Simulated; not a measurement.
# CH3AlNS at 6 levels of theory: results, times and hardware

CH3AlNS has 7 atoms, and is taken here with a charge of +1 and with spin multiplicity 1. A run at the CCSD(T)/def2-TZVPP level (188 basis functions) needed 37 s, on 2 threads of an Arm Neoverse V2. Every run below took under a minute.

Neighbour distances include: Al–S 2.13 Å, Al–N 1.95 Å, C–N 1.14 Å, S–H 1.35 Å. Single points, computed with an electronic-structure code. Settings: def2-TZVPP (188 functions). Hardware for each run: 2 threads of an Arm Neoverse V2.
- PBE-D4: 1.8 s; energy −734.69012 hartree
- r²SCAN-D4: 4.1 s; energy −735.00308 hartree
- B3LYP-D4: 2.4 s; energy −735.16249 hartree
- PBE0-D4: 2.5 s; energy −734.74605 hartree, HOMO–LUMO gap 5.27 eV
- ωB97M-V: 8.5 s; energy −735.04317 hartree
- CCSD(T) (12 frozen orbitals): 37 s; energy −734.01828 hartree, correlation energy −0.63493 hartree

With matching settings and hardware, r²SCAN-D4 took about 2.3 times as long as PBE-D4, ωB97M-V about 4.9 times and CCSD(T) about 21 times.

The CCSD(T) run was launched with `dft run in.yaml --threads 2 --pin off --events-out ev --progress --plain --max-ram 4352MiB`.

Times are wall-clock times, each measured once on a shared host, where other jobs can slow it. The program was a development build of December 2026, and later builds may differ in speed. Unless noted, its times include a search for a lower state from other starts. The results hold for the settings shown, and need not be converged.
